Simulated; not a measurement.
# The cost of calculations on GeSiH5O2Cl

GeSiH5O2Cl has 10 atoms, and is taken here as neutral and with spin multiplicity 1. A run at the r²SCAN-D4/def2-SVP level (121 basis functions) needed 3.6 s, on 2 threads of an AMD EPYC 7R43 (Zen 3). Every run below took under ten seconds.

Neighbour distances include: Si–Cl 2.00 Å, Si–O 1.59 to 1.67 Å, Ge–H 1.63 to 1.66 Å, Si–H 1.45 Å. No bond of normal length joins SiH3O2Cl and GeH2, which come within 1.72 Å. Single points, run with an electronic-structure code. Hardware for each run: 2 threads of an AMD EPYC 7R43 (Zen 3).
- r²SCAN-D4 (def2-SVP, 121 functions; no search from other starts): 3.6 s; energy −2979.50158 hartree, HOMO–LUMO gap 3.79 eV
- HF (STO-3G, 51 functions): 0.75 s; energy −2942.53682 hartree

No ratio is drawn from the two times, since the runs differ in settings.

The r²SCAN-D4/def2-SVP run was launched with `dft run input.yaml --threads 2 --pin off --max-ram 4350MiB --events-out events.jsonl --progress --plain --runs-dir runs`.

Each time is the wall time of a single run on a shared host, where other jobs can slow it. The program was a development build of December 2026, and later builds may differ in speed. Unless noted, its times include a search for a lower state from other starts. Results belong to these settings; their convergence is not shown here.
